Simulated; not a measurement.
# What PBE and HSE06 cost for Cd15PS16

The system is a supercell of composition Cd15PS16 with a charge of +1 per cell. A run at the HSE06 level (32 atoms, 1×1×1 shifted k mesh) needed 39 s, on one NVIDIA H100 GPU and 2 threads of an AMD EPYC 7R13 (Zen 3), building on an earlier run. Every run below took under a minute.

Cell: 32 atoms, edges of 8.328, 8.328 and 13.535 Å, angles of 90°, 90° and 120°, 25.40 Å³ per atom. Single points with forces, computed with an electronic-structure code. Settings: a 1×1×1 shifted k mesh; no spin polarisation. Each run used one NVIDIA H100 GPU and 2 threads of an AMD EPYC 7R13 (Zen 3).

| Method | Basis | Gap (eV) | Largest force (eV/Å) | Wall time | Notes |
| --- | --- | --- | --- | --- | --- |
| PBE | PAW (an earlier set), 550 eV | 2.07 | 0.027 | 22 s |  |
| r²SCAN | PAW (an earlier set), 500 eV | 2.33 | 0.236 | 20 s |  |
| HSE06 | PAW (an earlier set), 420 eV | – | 0.428 | 39 s | started from an earlier run; also populations and analysis of states |

No ratio to PBE is drawn for r²SCAN or HSE06, since the runs differ in settings. At one k point in this cell, the results of HSE06 may be off.

Each time is the wall time of a single run on a host shared with other jobs, which makes it rough. Other jobs may have used the GPU too. The program was a development build of December 2026, and later builds may differ in speed. Gaps lie between the cell's highest filled and lowest empty level on the k mesh. The 1×1×1 mesh is coarse, and a denser one would cost more. Results belong to these settings; their convergence is not shown here.
